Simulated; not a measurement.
# Timings for Sn2O: PBE and r²SCAN

The system is a crystal of composition Sn2O. A run at the r²SCAN level (6 atoms, 8×8×4 k mesh) needed 20 s, on 1 thread of an Intel Xeon 6975P-C (Granite Rapids). Every run below took under five minutes.

Cell: 6 atoms, space group P4/nmm, edges of 4.037, 4.037 and 10.945 Å, angles of 90°, 29.73 Å³ per atom. Single points with forces and stress, computed with an electronic-structure code. Settings: an 8×8×4 k mesh; no spin polarisation. Hardware for each run: 1 thread of an Intel Xeon 6975P-C (Granite Rapids).

| Method | Basis | Gap (eV) | Pressure (GPa) | Largest force (eV/Å) | Wall time | Notes |
| --- | --- | --- | --- | --- | --- | --- |
| PBE | PAW, 420 eV | none | 0.0 | 0.000 | 64 s | also bands on a path, DOS, Bader charges and populations |
| r²SCAN | PAW, 500 eV | none | −2.1 | 0.399 | 20 s |  |

No ratio is drawn from the two times, since the runs differ in settings.

The r²SCAN run was launched with `dft run input.yaml --threads 1 --pin off --max-ram 2560MiB --backend cpu --events-out ev --progress --plain --runs-dir out`.

Times are wall-clock times, each measured once on a shared host, where other jobs can slow it. The program was a development build of December 2026, and later builds may differ in speed. Results belong to these settings; their convergence is not shown here.
